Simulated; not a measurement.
C12H8BrI: results and run times by method

C12H8BrI has 22 atoms, and is taken here as neutral and with spin multiplicity 3, which need not be its ground state. A run at the PBE0-D4/def2-SVP level (266 basis functions) took 15 s, on 4 threads of an AMD EPYC 9R45 (Zen 5). Every run below took under a minute.

Neighbour distances: C–I 2.12 Å, C–Br 1.90 Å, C–C 1.40 to 1.49 Å, C–H 1.10 Å. Single points, computed with an electronic-structure code. Settings: def2-SVP (266 functions); unrestricted; no search from other starts; core potential. Each run used 4 threads of an AMD EPYC 9R45 (Zen 5).

Method   Energy (hartree)  Wall time  Notes
PBE-D4   −3332.21476       13 s       started from an earlier run
PBE0-D4  −3332.35807       15 s

No ratio is drawn from the two times, since the runs differ in settings.

The PBE0-D4 run was launched with:
    dft run in.yaml --threads 4 --pin off --events-out ev --progress --plain --max-ram 6963MiB

Times are wall-clock times, each measured once on a host shared with other jobs, which makes it rough. The program was a development build of December 2026, and later builds may differ in speed. The results hold for the settings shown, and need not be converged.
